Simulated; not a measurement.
# C4O4Ru: results and run times by method

C4O4Ru (SMILES [O+]#[C][Ru-4]([C]#[O+])([C]#[O+])[C]#[O+]) has 9 atoms, and is taken here as neutral and with spin multiplicity 1. A run at the CCSD(T)/def2-SVP level (143 basis functions) finished in 93 s, on 4 threads of an Intel Xeon at 2.5 GHz. Every run below took under five minutes.

Neighbour distances: Ru–C 1.90 to 1.93 Å, C–O 1.13 to 1.14 Å. Single points, computed with an electronic-structure code. Settings: core potential. Each run used 4 threads of an Intel Xeon at 2.5 GHz.

| Method | Basis | Energy (hartree) | Correlation energy (hartree) | HOMO–LUMO gap (eV) | Dipole (D) | Wall time | Notes |
| --- | --- | --- | --- | --- | --- | --- | --- |
| LDA | def2-TZVPP (304 functions) | −544.90655 | – | 1.87 | – | 5.0 s |  |
| revPBE-D4 | def2-TZVPP (304 functions) | −548.52000 | – | 1.92 | – | 7.5 s |  |
| B97M-V | def2-TZVPP (304 functions) | −548.43785 | – | 2.09 | – | 19 s |  |
| r²SCAN-D4 | def2-TZVPP (304 functions) | −548.36115 | – | 2.13 | 1.06 | 14 s | also forces |
| BHLYP-D4 | def2-TZVPP (304 functions) | −548.14132 | – | 5.63 | – | 15 s |  |
| HSE06-D4 | def2-TZVPP (304 functions) | −547.99795 | – | 3.04 | – | 15 s |  |
| PBE0-D4 | def2-TZVPP (304 functions) | −548.01838 | – | 3.79 | – | 13 s |  |
| PBE-QIDH | def2-TZVPP (304 functions) | −547.88603 | – | – | – | 26 s | 8 frozen orbitals |
| MP2 | def2-TZVPP (304 functions) | −547.50375 | −2.21964 | – | – | 30 s | 8 frozen orbitals |
| RPA@PBE | def2-TZVPP (304 functions) | −548.28710 | −3.14233 | – | – | 25 s | 8 frozen orbitals |
| CCSD(T) | def2-SVP (143 functions) | −546.41302 | −1.71238 | – | – | 93 s | 8 frozen orbitals |

With matching settings and hardware, PBE-QIDH/def2-TZVPP took about 5.2 times as long as LDA/def2-TZVPP, MP2/def2-TZVPP about 5.9 times and RPA@PBE/def2-TZVPP about 5.0 times. No ratio to LDA/def2-TZVPP is drawn for r²SCAN-D4/def2-TZVPP or CCSD(T)/def2-SVP, since the runs differ in settings.

The CCSD(T)/def2-SVP run was launched with `dft run in.yaml --threads 4 --pin off --events-out ev --progress --plain --max-ram 11315MiB`.

Each time is the wall time of a single run on a host shared with other jobs, which makes it rough. The program was a development build of December 2026, and later builds may differ in speed. Unless noted, its times include a search for a lower state from other starts. Results belong to these settings; their convergence is not shown here.
